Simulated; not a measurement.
# The cost of calculations on C4H11Si

C4H11Si (SMILES CCC[SiH+]C) has 16 atoms, and is taken here with a charge of +1 and with spin multiplicity 1. A run at the CCSD(T)/def2-SVP level (129 basis functions) took 21 s, on 2 threads of an Arm Neoverse V1. Every run below took under a minute.

Neighbour distances: Si–C 1.83 to 1.85 Å, C–C 1.52 to 1.54 Å, Si–H 1.48 Å, C–H 1.10 to 1.15 Å. Single points, computed with an electronic-structure code. Hardware for each run: 2 threads of an Arm Neoverse V1.
- PBE0 (def2-SVPD, 192 functions; also forces): 8.1 s; energy −447.74933 hartree, HOMO–LUMO gap 6.94 eV
- MP2 (def2-TZVPP, 320 functions; 9 frozen orbitals): 11 s; energy −447.43440 hartree, correlation energy −0.81032 hartree
- CCSD(T) (def2-SVP, 129 functions; 9 frozen orbitals): 21 s; energy −447.10408 hartree, correlation energy −0.75761 hartree

No ratio to PBE0/def2-SVPD is drawn for MP2/def2-TZVPP or CCSD(T)/def2-SVP, since the runs differ in settings.

Another geometry was used too. Neighbour distances: Si–C 1.88 Å, C–C 1.52 to 1.55 Å, Si–H 1.46 Å, C–H 1.09 to 1.10 Å. Single point, computed with an electronic-structure code. Settings: def2-SVP (129 functions); no search from other starts. r²SCAN-D4 took 2.8 s on 2 threads of an Arm Neoverse V1. Result: energy −447.91579 hartree.

The CCSD(T)/def2-SVP run was launched with `dft run input.yaml --threads 2 --pin off --max-ram 4350MiB --events-out events.jsonl --progress --plain --runs-dir runs`.

Each time is the wall time of a single run on a shared host, where other jobs can slow it. The times of the program are those of a development build of December 2026. Unless noted, its times include a search for a lower state from other starts. The results hold for the settings shown, and need not be converged.
